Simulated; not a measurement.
GaSnHOCl2: results and run times by method

GaSnHOCl2 has 6 atoms, and is taken here as neutral and with spin multiplicity 1. A run at the r²SCAN-D4/def2-SVP level (113 basis functions) finished in 1.6 s, on 2 threads of an Intel Xeon 6975P-C (Granite Rapids).

Neighbour distances include: Ga–Sn 3.05 Å, Sn–Cl 2.47 Å, Sn–O 1.99 Å, Ga–Cl 2.14 to 2.77 Å. Single points, computed with an electronic-structure code. Hardware for each run: 2 threads of an Intel Xeon 6975P-C (Granite Rapids).

Method     Basis                     Energy (hartree)  HOMO–LUMO gap (eV)  Wall time  Notes
r²SCAN-D4  def2-SVP (113 functions)  −3134.91275       3.27                1.6 s      no search from other starts; core potential
HF         STO-3G (69 functions)     −8847.85186       –                   1.2 s

No ratio is drawn from the two times, since the runs differ in settings.

The r²SCAN-D4/def2-SVP run was launched with:
    dft run input.yaml --threads 2 --pin off --max-ram 4350MiB --events-out events.jsonl --progress --plain --runs-dir runs

Each time is the wall time of a single run on a shared host, where other jobs can slow it. The program was a development build of December 2026, and later builds may differ in speed. Unless noted, its times include a search for a lower state from other starts. The results hold for the settings shown, and need not be converged.
